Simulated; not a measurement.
# How long does MP2 take for Mo6?

Mo6 has 6 atoms, and is taken here with a charge of +1 and with spin multiplicity 2. A run at the MP2/def2-TZVP level (240 basis functions) needed 27 s, on 4 threads of an Arm Neoverse V1, building on an earlier run.

Neighbour distances: Mo–Mo 2.19 to 3.74 Å. Single points, run with an electronic-structure code. Settings: def2-TZVP (240 functions); unrestricted; no search from other starts; core potential; started from an earlier run. Each run used 4 threads of an Arm Neoverse V1.

| Method | Energy (hartree) | Correlation energy (hartree) | Wall time | Notes |
| --- | --- | --- | --- | --- |
| PBE-D4 | −409.25471 | – | 37 s | also forces |
| r²SCAN-D4 | −409.19453 | – | 2.4 min |  |
| PBE0-D4 | −408.86776 | – | 2.2 min |  |
| PBE-QIDH | −408.21927 | – | 58 s | no frozen orbitals |
| MP2 | −407.09697 | −2.23569 | 27 s | no frozen orbitals |

No ratio to PBE-D4 is drawn for the higher levels, since the runs differ in settings. ⟨S²⟩ of the unrestricted determinant reaches 11.84, against 0.75 for a pure spin state.

The MP2 run was launched with `dft run in.yaml --threads 4 --pin off --events-out ev --progress --plain --max-ram 4787MiB`.

Times are wall-clock times, each measured once on a shared host, where other jobs can slow it. The times of the program are those of a development build of December 2026. Results belong to these settings; their convergence is not shown here.
